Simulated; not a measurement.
# How long does r²SCAN take for C5H9BO2?

C5H9BO2 (SMILES BC1CCOC1C=O) has 17 atoms, and is taken here as neutral and with spin multiplicity 1. A run at the r²SCAN-D4/def2-SVP level (157 basis functions) finished in 2.0 s, on 2 threads of an Intel Xeon 6975P-C (Granite Rapids). Every run below took under ten seconds.

Neighbour distances include: C–O 1.20 to 1.42 Å, C–C 1.52 to 1.54 Å, B–C 1.57 Å, C–H 1.09 to 1.11 Å. Single points, run with an electronic-structure code. Each one ran with 2 threads of an Intel Xeon 6975P-C (Granite Rapids).

| Method | Basis | Energy (hartree) | HOMO–LUMO gap (eV) | Wall time | Notes |
| --- | --- | --- | --- | --- | --- |
| r²SCAN-D4 | def2-SVP (157 functions) | −370.69982 | 3.56 | 2.0 s | no search from other starts |
| HF | STO-3G (49 functions) | −364.30415 | – | 0.32 s |  |

No cost ratio is given, since the runs differ in settings.

The r²SCAN-D4/def2-SVP run was launched with `dft run input.yaml --threads 2 --pin off --max-ram 5220MiB --events-out events.jsonl --progress --plain --runs-dir runs`.

Times are wall-clock times, each measured once on a host shared with other jobs, which makes it rough. The program was a development build of December 2026, and later builds may differ in speed. Unless noted, its times include a search for a lower state from other starts. Results belong to these settings; their convergence is not shown here.
